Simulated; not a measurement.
The cost of calculations on C4H10O2Si

C4H10O2Si has 17 atoms, and is taken here with a charge of +1 and with spin multiplicity 2. A run at the CCSD(T)/def2-TZVPP level (368 basis functions) needed 3.4 min, on one NVIDIA H100 GPU and 2 threads of an AMD EPYC 7R13 (Zen 3). Every run below took under five minutes.

Neighbour distances include: Si–O 1.65 Å, C–O 1.43 Å, C–C 1.52 Å, O–H 0.96 Å. Single points, computed with an electronic-structure code. Settings: unrestricted. Each one ran with one NVIDIA H100 GPU and 2 threads of an AMD EPYC 7R13 (Zen 3).

Method     Basis                       Energy (hartree)  Correlation energy (hartree)  Wall time  Notes
PBE-D4     def2-TZVPP (368 functions)  −597.75935        –                             23 s
r²SCAN-D4  def2-TZVPP (368 functions)  −598.08102        –                             21 s
B3LYP-D4   def2-TZVPP (368 functions)  −598.31906        –                             16 s
PBE0-D4    def2-TZVPP (368 functions)  −597.80254        –                             14 s
ωB97M-V    def2-TZVPP (368 functions)  −598.11936        –                             26 s
B2PLYP     def2-TZVPP (368 functions)  −597.90439        –                             19 s       11 frozen orbitals
MP2        def2-QZVPP (712 functions)  −597.22706        −1.34102                      31 s       11 frozen orbitals
CCSD(T)    def2-TZVPP (368 functions)  −597.21828        −1.35576                      3.4 min    11 frozen orbitals

No ratio to PBE-D4/def2-TZVPP is drawn for the higher levels, because of different settings or searches for a lower state.

The CCSD(T)/def2-TZVPP run was launched with:
    dft run in.yaml --threads 2 --pin off --events-out ev --progress --plain --max-ram 32768MiB --backend cuda --devices 0, --max-vram 18GiB

Each time is the wall time of a single run on a host shared with other jobs, which makes it rough. Other jobs may have used the GPU too. The program was a development build of December 2026, and later builds may differ in speed. Unless noted, its times include a search for a lower state from other starts. The results hold for the settings shown, and need not be converged.
